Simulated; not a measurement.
Y3O3 at 9 levels of theory: results, times and hardware

Y3O3 has 6 atoms, and is taken here with a charge of +1 and with spin multiplicity 1. A run at the CCSD(T)/def2-SVP level (135 basis functions) took 50 s, on 4 threads of an Arm Neoverse V1, building on an earlier run. Every run below took under a minute.

Neighbour distances: Y–Y 3.38 Å, Y–O 2.01 Å. Single points, computed with an electronic-structure code. Settings: no search from other starts. Each run used 4 threads of an Arm Neoverse V1.

Method     Basis                      Energy (hartree)  Correlation energy (hartree)  HOMO–LUMO gap (eV)  Wall time  Notes
PBE-D4     def2-TZVP (213 functions)  −340.68904        –                             1.42                4.6 s      core potential; started from an earlier run; also forces
r²SCAN-D4  def2-TZVP (213 functions)  −340.83383        –                             1.66                8.0 s      core potential; started from an earlier run
HF         STO-3G (96 functions)      −10114.29795      –                             6.11                1.6 s
HSE06-D4   def2-TZVP (213 functions)  −340.60142        –                             1.80                4.3 s      core potential; started from an earlier run
PBE0-D4    def2-TZVP (213 functions)  −340.61374        –                             2.48                4.8 s      core potential; started from an earlier run
ωB97M-V    def2-TZVP (213 functions)  −340.59709        –                             5.03                18 s       core potential; started from an earlier run
B2PLYP     def2-TZVP (213 functions)  −340.50067        –                             –                   9.5 s      3 frozen orbitals; core potential; started from an earlier run
MP2        def2-TZVP (213 functions)  −339.92382        −1.44001                      –                   4.3 s      3 frozen orbitals; core potential; started from an earlier run
CCSD(T)    def2-SVP (135 functions)   −339.32695        −1.14725                      –                   50 s       3 frozen orbitals; core potential; started from an earlier run

No ratio to PBE-D4/def2-TZVP is drawn for the higher levels, since the runs differ in settings.

The CCSD(T)/def2-SVP run was launched with:
    dft run in.yaml --threads 4 --pin off --events-out ev --progress --plain --max-ram 4787MiB

Each time is the wall time of a single run on a shared host, where other jobs can slow it. The program was a development build of December 2026, and later builds may differ in speed. Results belong to these settings; their convergence is not shown here.
